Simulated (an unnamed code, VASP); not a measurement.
# How long does r²SCAN take for Rb2SiF6?

The system is a crystal of composition Rb2SiF6. A run at the r²SCAN level (9 atoms, 4×4×4 k mesh) finished in 8.1 min in VASP, with 1 MPI rank on an Intel Xeon Platinum 8488C (Sapphire Rapids).

Starting cell: 9 atoms, space group P-3m1, edges of 5.865, 5.865 and 4.913 Å, angles of 90°, 90° and 120°, 16.26 Å³ per atom. Relaxation of cell and atoms, run with the unnamed code. Settings: plane waves to 420 eV with PAW; a 6×6×6 k mesh; no spin polarisation. PBE result: relaxed volume 16.37 Å³/atom, gap 6.91 eV.

Another cell: 9 atoms, space group P-3m1, edges of 5.865, 5.865 and 4.827 Å, angles of 90°, 90° and 120°, 15.98 Å³ per atom. Single point with forces and stress, computed with VASP 6.6.1. Settings: plane waves to 520 eV with PAW (F, Rb_sv, Si); a 4×4×4 k mesh; no spin polarisation. r²SCAN took 8.1 min with 1 MPI rank on an Intel Xeon Platinum 8488C (Sapphire Rapids). Result: gap 7.67 eV, pressure −8.4 GPa, largest force 1.815 eV/Å.

The forces show that the atoms are well away from equilibrium. The time of r²SCAN includes a first step with PBE, which took 2.1 min.

Each step of the r²SCAN run was launched with `mpirun -np 1 vasp_std > vasp.out`.

Times are wall-clock times, each measured once on a shared host, where other jobs can slow it. Gaps are read on the k mesh, which can miss the band edges. The results hold for the settings shown, and need not be converged.
